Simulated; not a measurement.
# What SVWN5 and PBE0 cost for C2H9InSe

C2H9InSe has 13 atoms, and is taken here with a charge of +1 and with spin multiplicity 2. A run at the PBE0/def2-SVPD level (185 basis functions) finished in 22 s, on 4 threads of an Arm Neoverse V1.

Neighbour distances include: In–Se 3.01 Å, In–C 2.17 Å, In–H 1.74 Å, Se–H 1.47 Å. Single point with forces, run with an electronic-structure code. Settings: def2-SVPD (185 functions); unrestricted; core potential. PBE0 took 22 s on 4 threads of an Arm Neoverse V1. Result: energy −2672.22806 hartree.

Another geometry was used too. Neighbour distances include: In–Se 2.94 Å, In–C 1.97 to 2.45 Å, In–H 1.78 Å, Se–H 1.18 to 1.81 Å. The geometry need not be a minimum. Single point with forces, run with an electronic-structure code. Settings: def2-TZVPD (268 functions); unrestricted; no search from other starts; core potential. SVWN5 took 3.7 s on 4 threads of an Arm Neoverse V1. Result: energy −2668.08680 hartree.

The PBE0/def2-SVPD run was launched with `dft run in.yaml --threads 4 --pin off --events-out ev --progress --plain --max-ram 11315MiB`.

Each time is the wall time of a single run on a shared host, where other jobs can slow it. The program was a development build of December 2026, and later builds may differ in speed. Unless noted, its times include a search for a lower state from other starts. The results hold for the settings shown, and need not be converged.
